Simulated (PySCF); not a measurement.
# C2H9BClN at 5 levels of theory: results, times and hardware

C2H9BClN (SMILES CC[BH-]([NH3+])Cl) has 14 atoms, and is taken here as neutral and with spin multiplicity 1. An NMR calculation at the B3LYP/pcSseg-1 level (137 basis functions) needed 10 s in PySCF, on 1 thread of an Intel Xeon Platinum 8488C (Sapphire Rapids).

Neighbour distances include: B–Cl 1.87 Å, C–C 1.53 Å, B–N 1.63 Å, B–C 1.60 Å. NMR calculations, computed with PySCF 2.14.0 (with in-house routines). Settings: pcSseg-1 (137 functions); density fitting. Each one ran with 1 thread of an Intel Xeon Platinum 8488C (Sapphire Rapids).

| Method | Mean C shielding (ppm) | Mean H shielding (ppm) | HOMO–LUMO gap (eV) | Wall time |
| --- | --- | --- | --- | --- |
| BP86 | 162.7 | 29.61 | 5.23 | 22 s |
| PBE | 162.9 | 29.54 | 5.02 | 16 s |
| B3LYP | 162.1 | 29.72 | 6.64 | 10 s |
| LC-ωPBE | 174.7 | 29.73 | 12.24 | 19 s |
| PBE0 | 168.5 | 29.63 | 7.26 | 9.9 s |

At the same numerical settings on the same kind of machine, PBE0 took about 0.62 times as long as PBE. A ratio under one can come from fewer iterations or a quieter host.

Times are wall-clock times, each measured once on a host shared with other jobs, which makes it rough. Results belong to these settings; their convergence is not shown here.
